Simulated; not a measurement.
# The cost of calculations on AlSiH5O2F2

AlSiH5O2F2 has 11 atoms, and is taken here as neutral and with spin multiplicity 1. A geometry optimisation at the PBE0-D4/6-31G* level (108 basis functions) finished in 29 s, on 2 threads of an Intel Xeon Platinum 8559C (Emerald Rapids).

Neighbour distances at the start include: Al–F 1.64 Å, Si–O 1.65 Å, Al–O 1.75 Å, Si–H 1.49 Å. No bond of normal length joins AlSiH3OF2 and H2O, which come within 2.21 Å. Geometry optimisation, run with an electronic-structure code. Settings: 6-31G* (108 functions). PBE0-D4 took 29 s on 2 threads of an Intel Xeon Platinum 8559C (Emerald Rapids). Result: energy −884.70878 hartree, dipole 4.60 D.

Neighbour distances at the start include: Al–F 1.64 to 1.65 Å, Si–O 1.66 Å, Al–O 1.80 Å, Si–H 1.51 to 1.52 Å. No bond of normal length joins AlSiH3OF2 and H2O, which come within 2.27 Å. Geometry optimisation, run with an electronic-structure code. Settings: def2-SVP (117 functions). LDA took 15 s on 2 threads of an Intel Xeon 6975P-C (Granite Rapids). Result: energy −880.30190 hartree, dipole 4.14 D.

The PBE0-D4/6-31G* run was launched with `dft run input.yaml --threads 2 --pin off --max-ram 3072MiB --backend cpu --events-out ev --progress --plain --runs-dir out`.

Each time is the wall time of a single run on a host shared with other jobs, which makes it rough. The times of the program are those of a development build of December 2026. Unless noted, its times include a search for a lower state from other starts. Results belong to these settings; their convergence is not shown here.
